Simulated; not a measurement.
# Sr4ZrTi3O12: results and run times by method

The system is a periodic cell of composition Sr4ZrTi3O12. A run at the HSE06 level (40 atoms, 1×1×1 shifted k mesh) needed 15 s, on one NVIDIA H100 GPU and 2 threads of an AMD EPYC 7R13 (Zen 3).

Cell: 40 atoms, edges of 7.902 Å, angles of 90°, 12.33 Å³ per atom. Single point with forces, populations and analysis of states, run with an electronic-structure code. Settings: plane waves to 420 eV with PAW; a 1×1×1 shifted k mesh; no spin polarisation; symmetry off. HSE06 took 15 s on one NVIDIA H100 GPU and 2 threads of an AMD EPYC 7R13 (Zen 3). Result: gap 4.79 eV, largest force 0.171 eV/Å.

Starting cell: 40 atoms, space group P1, edges of 7.873 Å, angles of 90°, 12.20 Å³ per atom. Relaxation of the atoms and part of the cell, computed with an electronic-structure code. Further output: populations. Settings: plane waves to 420 eV with PAW; a 1×1×1 shifted k mesh; no spin polarisation; symmetry off. PBEsol took 16 s on one NVIDIA H100 GPU and 2 threads of an AMD EPYC 7R13 (Zen 3). Result: relaxed volume 12.33 Å³/atom, gap 3.17 eV.

The HSE06 run was launched with `dft run in.yaml --threads 2 --pin off --max-ram 19000MiB --runs-dir r --events-out ev --progress --plain --backend cuda --devices 0, --max-vram 18GiB`.

Each time is the wall time of a single run on a shared host, where other jobs can slow it. Other jobs may have used the GPU too. The program was a development build of December 2026, and later builds may differ in speed. Gaps are read on the k mesh, which can miss the band edges. The 1×1×1 mesh is coarse, and a denser one would cost more. The results hold for the settings shown, and need not be converged.
